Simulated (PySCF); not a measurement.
# What revPBE and r²SCAN cost for C3H2N3NdOS3

C3H2N3NdOS3 has 13 atoms, and is taken here as neutral and with spin multiplicity 1. A run at the r²SCAN level (195 basis functions) finished in 67 s in PySCF, on 4 threads of an Intel Xeon at 2.5 GHz (Skylake/Cascade Lake), building on an earlier run.

Neighbour distances include: Nd–O 2.47 Å, Nd–N 2.27 Å, C–S 1.58 Å, C–N 1.20 Å. Single points with forces, computed with PySCF 2.14.0. Settings: Nd lcecp-1-SVP with ECP49, N def2-SVP, C def2-SVP, S def2-SVP, O def2-SVP, H def2-SVP (195 functions); density fitting; 3 f electrons in the core, outside the multiplicity; started from an earlier run. Each one ran with 4 threads of an Intel Xeon at 2.5 GHz (Skylake/Cascade Lake).
- revPBE: 44 s; energy −1582.81649 hartree, HOMO–LUMO gap 3.36 eV, dipole 6.55 D
- r²SCAN: 67 s; energy −1582.83216 hartree, HOMO–LUMO gap 3.75 eV, dipole 6.66 D

No cost ratio is given, because of a start from an earlier run.

The r²SCAN run was launched with `OMP_NUM_THREADS=4 python run.py`.

Times are wall-clock times, each measured once on a host shared with other jobs, which makes it rough. The results hold for the settings shown, and need not be converged.
